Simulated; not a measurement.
# C6H6FN at 3 levels of theory: results, times and hardware

C6H6FN (SMILES Cc1ccnc(F)c1) has 14 atoms, and is taken here as neutral and with spin multiplicity 1. A run at the CCSD(T)/def2-SVP level (142 basis functions) took 42 s, on 2 threads of an Intel Xeon at 2.7 GHz.

Neighbour distances: C–F 1.34 Å, C–N 1.31 to 1.34 Å, C–C 1.39 to 1.50 Å, C–H 1.09 to 1.10 Å. Single points, run with an electronic-structure code. Each one ran with 2 threads of an Intel Xeon at 2.7 GHz.
- MP2 (def2-TZVPP, 332 functions; 8 frozen orbitals): 16 s; energy −386.13493 hartree, correlation energy −1.39414 hartree
- CCSD(T) (def2-SVP, 142 functions; 8 frozen orbitals): 42 s; energy −385.51543 hartree, correlation energy −1.21447 hartree

No cost ratio is given, since the runs differ in settings.

Another geometry was used too. Neighbour distances: C–F 1.34 Å, C–N 1.31 to 1.32 Å, C–C 1.38 to 1.49 Å, C–H 1.08 to 1.09 Å. Single point, run with an electronic-structure code. Settings: def2-SVP (142 functions); no search from other starts. r²SCAN-D4 took 2.4 s on 2 threads of an Intel Xeon at 2.7 GHz. Result: energy −386.35423 hartree, HOMO–LUMO gap 5.03 eV.

The CCSD(T)/def2-SVP run was launched with `dft run input.yaml --threads 2 --pin off --max-ram 5220MiB --events-out events.jsonl --progress --plain --runs-dir runs`.

Each time is the wall time of a single run on a shared host, where other jobs can slow it. The program was a development build of December 2026, and later builds may differ in speed. Unless noted, its times include a search for a lower state from other starts. Results belong to these settings; their convergence is not shown here.
